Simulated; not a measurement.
# Timings for Cu2N: PBEsol and r²SCAN

The system is a crystal of composition Cu2N. A relaxation of cell and atoms at the r²SCAN level (6 atoms, 6×6×4 k mesh) needed 6.3 min, on 1 thread of an Arm Neoverse V2. Every run below took under ten minutes.

Starting cell: 6 atoms, space group P4/nmm, edges of 3.539, 3.539 and 5.356 Å, angles of 90°, 11.18 Å³ per atom. Relaxation of cell and atoms, computed with an electronic-structure code. Further output: populations. Settings: plane waves to 500 eV with PAW; a 6×6×4 k mesh; spin-polarised. r²SCAN took 6.3 min on 1 thread of an Arm Neoverse V2. Result: relaxed volume 10.43 Å³/atom, no gap.

Starting cell: 6 atoms, space group P4/nmm, edges of 3.500, 3.500 and 5.344 Å, angles of 90°, 10.91 Å³ per atom. Relaxation of cell and atoms, run with an electronic-structure code. Further output: populations. Settings: plane waves to 420 eV with PAW; a 6×6×4 k mesh; spin-polarised. PBEsol took 3.3 min on 1 thread of an Arm Neoverse V1. Result: relaxed volume 10.20 Å³/atom, no gap.

The r²SCAN run was launched with `dft run input.yaml --threads 1 --pin off --max-ram 2560MiB --backend cpu --events-out ev --progress --plain --runs-dir out`.

Times are wall-clock times, each measured once on a shared host, where other jobs can slow it. The program was a development build of December 2026, and later builds may differ in speed. With spin, its times can include a search for a lower state. Some runs may not have reached the lowest state. Results belong to these settings; their convergence is not shown here.
